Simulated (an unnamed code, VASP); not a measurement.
Hg3Cd7Te10: PBEsol and HSE06

The system is an interface cell of composition Hg3Cd7Te10. A run at the HSE06 level (20 atoms, 4×4×1 k mesh) took 49 s in the unnamed code, on one NVIDIA GB300 GPU and 8 threads of an Arm Neoverse V2.

Cell: 20 atoms, edges of 4.589, 4.589 and 32.500 Å, angles of 90°. Single point with forces, populations and analysis of states, computed with the unnamed code. Settings: plane waves to 420 eV with PAW; a 4×4×1 k mesh; no spin polarisation. HSE06 took 49 s on one NVIDIA GB300 GPU and 8 threads of an Arm Neoverse V2. Result: gap 0.89 eV, largest force 0.035 eV/Å.

The cell is the same as above. Single point with forces and stress, run with VASP 6.6.1. Settings: plane waves to 400 eV with PAW (Cd, Hg, Te); a 6×6×1 k mesh; no spin polarisation. PBEsol result: gap 0.09 eV, largest force 0.009 eV/Å.

Each time is the wall time of a single run on a host shared with other jobs, which makes it rough. Other jobs may have used the GPU too. The unnamed code was a development build of December 2026, and later builds may differ in speed. Gaps lie between the cell's highest filled and lowest empty level on the k mesh. Results belong to these settings; their convergence is not shown here.
